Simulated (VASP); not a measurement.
# GaAl5P6: results and run times by method

The system is a crystal of composition GaAl5P6. A run at the r²SCAN level (12 atoms, 6×6×4 k mesh) finished in 33 min in VASP, with 1 MPI rank on a virtual AMD Turin.

Cell: 12 atoms, space group P31m, edges of 6.732, 6.732 and 6.386 Å, angles of 90°, 90° and 120°, 20.89 Å³ per atom. Single points with forces and stress, run with VASP 6.6.1. Settings: a 6×6×4 k mesh; no spin polarisation.

| Method | Basis | Gap (eV) | Pressure (GPa) | Largest force (eV/Å) | Wall time | Hardware | Notes |
| --- | --- | --- | --- | --- | --- | --- | --- |
| LDA | PAW (Al, Ga_d, P), 520 eV | 1.58 | −3.6 | 0.111 | 4.9 min | 1 MPI rank, Intel Xeon Platinum 8259CL (Cascade Lake) |  |
| PBE | PAW (Al, Ga_d, P), 520 eV | 1.73 | −0.1 | 0.006 | 7.9 min | 1 MPI rank, Intel Xeon Platinum 8259CL (Cascade Lake) |  |
| r²SCAN | PAW (Al, Ga_d, P), 550 eV | 2.06 | −1.8 | 0.042 | 33 min | 1 MPI rank, virtual AMD Turin | also fields on a grid |

No ratio to PBE is drawn for r²SCAN, since the runs differ in hardware and settings. The time of r²SCAN includes a first step with PBE, which took 8.4 min. A busy host probably lengthened the run of r²SCAN.

Each step of the r²SCAN run was launched with `mpirun -np 1 vasp_std > vasp.out`.

Times are wall-clock times, each measured once on a host shared with other jobs, which makes it rough. Gaps are read on the k mesh, which can miss the band edges. The results hold for the settings shown, and need not be converged.
